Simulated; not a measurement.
# Timings for Ta2NbRe: PBE and r²SCAN

The system is a crystal of composition Ta2NbRe. A relaxation of cell and atoms at the r²SCAN level (4 atoms, 12×12×12 k mesh) needed 86 s, on 1 thread of an Arm Neoverse V1. Every run below took under five minutes.

Starting cell: 4 atoms, space group Fm-3m, edges of 4.581 Å, angles of 60°, 16.99 Å³ per atom. Relaxations of cell and atoms, computed with an electronic-structure code. Settings: a 12×12×12 k mesh; no spin polarisation. Each one ran with 1 thread of an Arm Neoverse V1.
- PBE (plane waves to 420 eV with PAW): 39 s; relaxed volume 17.10 Å³/atom, no gap
- r²SCAN (plane waves to 500 eV with PAW): 86 s; relaxed volume 16.88 Å³/atom, no gap

No ratio is drawn from the two times, since the runs differ in settings.

The r²SCAN run was launched with `dft run input.yaml --threads 1 --pin off --max-ram 2560MiB --backend cpu --events-out ev --progress --plain --runs-dir out`.

Times are wall-clock times, each measured once on a host shared with other jobs, which makes it rough. The times of the program are those of a development build of December 2026. Results belong to these settings; their convergence is not shown here.
